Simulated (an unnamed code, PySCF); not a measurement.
# C6H7 at 6 levels of theory: results, times and hardware

C6H7 (SMILES [CH2+]C1=CC=CC1) has 13 atoms, and is taken here with a charge of +1 and with spin multiplicity 1.

Neighbour distances: C–C 1.36 to 1.50 Å, C–H 1.09 to 1.11 Å. Single points, run with PySCF 2.14.0 (with in-house routines). Settings: def2-TZVP (228 functions); density fitting. Each run used 1 thread of an Intel Xeon at 2.6 GHz.

| Method | Energy (hartree) | HOMO–LUMO gap (eV) | Wall time |
| --- | --- | --- | --- |
| LDA | −230.44757 | 2.84 | 23 s |
| BP86-D3(BJ) | −232.62646 | 2.85 | 27 s |
| M06-L | −232.58180 | 3.02 | 47 s |
| PBE0-D3(BJ) | −232.33705 | 4.57 | 12 s |

On like hardware and at like settings, PBE0-D3(BJ) took about 0.53 times as long as LDA. A ratio under one can come from fewer iterations or a quieter host. No ratio to LDA is drawn for M06-L, since the runs differ in settings.

Neighbour distances: C–C 1.36 to 1.50 Å, C–H 1.09 to 1.11 Å. Single points, computed with the unnamed code. Each one ran with 2 threads of an Intel Xeon at 2.7 GHz.

| Method | Basis | Energy (hartree) | Correlation energy (hartree) | Notes |
| --- | --- | --- | --- | --- |
| MP2 | def2-TZVPP (284 functions) | −232.00228 | −0.92205 | 6 frozen orbitals |
| CCSD(T) | def2-SVP (119 functions) | −231.67550 | −0.84948 | 6 frozen orbitals |

The CCSD(T)/def2-SVP run was launched with `dft run input.yaml --threads 2 --pin off --max-ram 4350MiB --events-out events.jsonl --progress --plain --runs-dir runs`.

Times are wall-clock times, each measured once on a shared host, where other jobs can slow it. The unnamed code was a development build of December 2026. The results hold for the settings shown, and need not be converged.
